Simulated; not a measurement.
# C4H10OSi at 2 levels of theory: results, times and hardware

C4H10OSi (SMILES CC1(C)OC[SiH2]1) has 16 atoms, and is taken here as neutral and with spin multiplicity 1. A geometry optimisation at the B3LYP-D4/6-31G level (78 basis functions) took 77 s, on 1 thread of an Intel Xeon at 2.7 GHz. Every run below took under five minutes.

Neighbour distances at the start include: Si–C 1.88 to 1.90 Å, C–O 1.44 to 1.45 Å, C–C 1.49 to 1.54 Å, Si–H 1.50 to 1.52 Å. Geometry optimisations, run with an electronic-structure code.
- PBE (STO-3G, 44 functions; no search from other starts): 25 s on 1 thread of an Arm Neoverse V2; energy −516.41025 hartree, dipole 1.81 D
- B3LYP-D4 (6-31G, 78 functions): 77 s on 1 thread of an Intel Xeon at 2.7 GHz; energy −523.04507 hartree, dipole 1.78 D

No cost ratio is given, since the runs differ in hardware and settings.

The B3LYP-D4/6-31G run was launched with `dft run input.yaml --threads 1 --pin off --max-ram 2048MiB --backend cpu --events-out ev --progress --plain --runs-dir out`.

Times are wall-clock times, each measured once on a shared host, where other jobs can slow it. The program was a development build of December 2026, and later builds may differ in speed. Unless noted, its times include a search for a lower state from other starts. Results belong to these settings; their convergence is not shown here.
